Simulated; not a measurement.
Ru2H2 at 2 levels of theory: results, times and hardware

Ru2H2 has 4 atoms, and is taken here with a charge of −1 and with spin multiplicity 4, which need not be its ground state. A geometry optimisation at the PBE0-D4/def2-TZVPD level (98 basis functions) took 3.6 min, on 4 threads of an AMD EPYC. Every run below took under five minutes.

Neighbour distances at the start: Ru–Ru 2.42 Å, Ru–H 1.68 to 1.93 Å. Geometry optimisation, computed with an electronic-structure code. Settings: def2-TZVPD (98 functions); unrestricted; no search from other starts; core potential. PBE0-D4 took 3.6 min on 4 threads of an AMD EPYC. Result: energy −190.91683 hartree.

The highest filled level lies above zero in at least one run, where the extra charge is then held only by the finite basis.

The geometry is the same as at the start above. Single point with forces, computed with an electronic-structure code. Settings: def2-mTZVPP (76 functions); unrestricted; no search from other starts; core potential. r²SCAN50 took 55 s on 4 threads of an AMD EPYC. Result: energy −190.75511 hartree.

⟨S²⟩ of the unrestricted determinant reaches 5.17, against 3.75 for a pure spin state.

The PBE0-D4/def2-TZVPD run was launched with:
    dft run in.yaml --threads 4 --pin off --events-out ev --progress --plain --max-ram 3916MiB

Each time is the wall time of a single run on a shared host, where other jobs can slow it. The times of the program are those of a development build of December 2026. Results belong to these settings; their convergence is not shown here.
